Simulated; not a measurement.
# What HF and r²SCAN cost for SnGeSiH4

SnGeSiH4 has 7 atoms, and is taken here as neutral and with spin multiplicity 1. A run at the r²SCAN-D4/def2-SVP level (96 basis functions) took 2.2 s, on 2 threads of an Intel Xeon Platinum 8259CL (Cascade Lake).

Neighbour distances include: Sn–Si 2.56 Å, Ge–Si 2.41 Å, Sn–H 1.81 Å, Ge–H 1.64 Å. No bond of normal length joins SnGeSiH3 and H, which come within 1.96 Å. Single points, run with an electronic-structure code. Hardware for each run: 2 threads of an Intel Xeon Platinum 8259CL (Cascade Lake).

| Method | Basis | Energy (hartree) | HOMO–LUMO gap (eV) | Wall time | Notes |
| --- | --- | --- | --- | --- | --- |
| r²SCAN-D4 | def2-SVP (96 functions) | −2582.81625 | 1.94 | 2.2 s | no search from other starts; core potential |
| HF | STO-3G (58 functions) | −8302.81190 | – | 1.1 s |  |

No cost ratio is given, since the runs differ in settings.

The r²SCAN-D4/def2-SVP run was launched with `dft run input.yaml --threads 2 --pin off --max-ram 4350MiB --events-out events.jsonl --progress --plain --runs-dir runs`.

Each time is the wall time of a single run on a shared host, where other jobs can slow it. The program was a development build of December 2026, and later builds may differ in speed. Unless noted, its times include a search for a lower state from other starts. Results belong to these settings; their convergence is not shown here.
